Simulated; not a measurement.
# What PBEsol and HSE06 cost for Pb7SnTe8

The system is a periodic cell of composition Pb7SnTe8. A run at the HSE06 level (64 atoms, 1×1×1 shifted k mesh) needed 2.3 min, on one NVIDIA H100 GPU and 5 threads of an AMD EPYC 7R13 (Zen 3). Every run below took under five minutes.

Cell: 64 atoms, space group P1, edges of 12.854 Å, angles of 90°, 33.18 Å³ per atom. Single point with forces, populations and analysis of states, computed with an electronic-structure code. Settings: plane waves to 420 eV with PAW; a 1×1×1 shifted k mesh; no spin polarisation; symmetry off. HSE06 took 2.3 min on one NVIDIA H100 GPU and 5 threads of an AMD EPYC 7R13 (Zen 3). Result: largest force 0.009 eV/Å.

At one k point in this cell, the results of HSE06 may be off.

Starting cell: 64 atoms, space group P1, edges of 12.843 Å, angles of 90°, 33.10 Å³ per atom. Relaxation of the atoms and part of the cell, run with an electronic-structure code. Further output: populations and fields on a grid. Settings: plane waves to 420 eV with PAW; a 1×1×1 shifted k mesh; no spin polarisation; symmetry off. PBEsol took 30 s on one NVIDIA H100 GPU and 5 threads of an AMD EPYC 7R13 (Zen 3). Result: relaxed volume 33.18 Å³/atom, gap 1.11 eV.

A busy host probably lengthened the run of PBEsol.

The HSE06 run was launched with `dft run in.yaml --threads 5 --pin off --max-ram 61750MiB --runs-dir r --events-out ev --progress --plain --backend cuda --devices 0, --max-vram 37GiB`.

Times are wall-clock times, each measured once on a host shared with other jobs, which makes it rough. Other jobs may have used the GPU too. The times of the program are those of a development build of December 2026. Gaps are read on the k mesh, which can miss the band edges. Results belong to these settings; their convergence is not shown here.
